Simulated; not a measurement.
SeOCl2 at 3 levels of theory: results, times and hardware

SeOCl2 has 4 atoms, and is taken here as neutral and with spin multiplicity 3, which need not be its ground state. A run at the PBE0-D4/def2-TZVP level (153 basis functions) needed 38 s, on 4 threads of an Intel Xeon at 2.5 GHz.

Neighbour distances: Se–Cl 2.26 Å, Se–O 1.60 Å. Single points, run with an electronic-structure code. Settings: def2-TZVP (153 functions); unrestricted; no search from other starts. Each run used 4 threads of an Intel Xeon at 2.5 GHz.

Method     Energy (hartree)  Wall time  Notes
PBE-D4     −3396.31381       12 s       started from an earlier run
r²SCAN-D4  −3396.99896       25 s       started from an earlier run
PBE0-D4    −3396.43525       38 s

No ratio to PBE-D4 is drawn for r²SCAN-D4 or PBE0-D4, because of different settings or a start from an earlier run.

The PBE0-D4 run was launched with:
    dft run in.yaml --threads 4 --pin off --events-out ev --progress --plain --max-ram 3916MiB

Each time is the wall time of a single run on a host shared with other jobs, which makes it rough. The program was a development build of December 2026, and later builds may differ in speed. The results hold for the settings shown, and need not be converged.
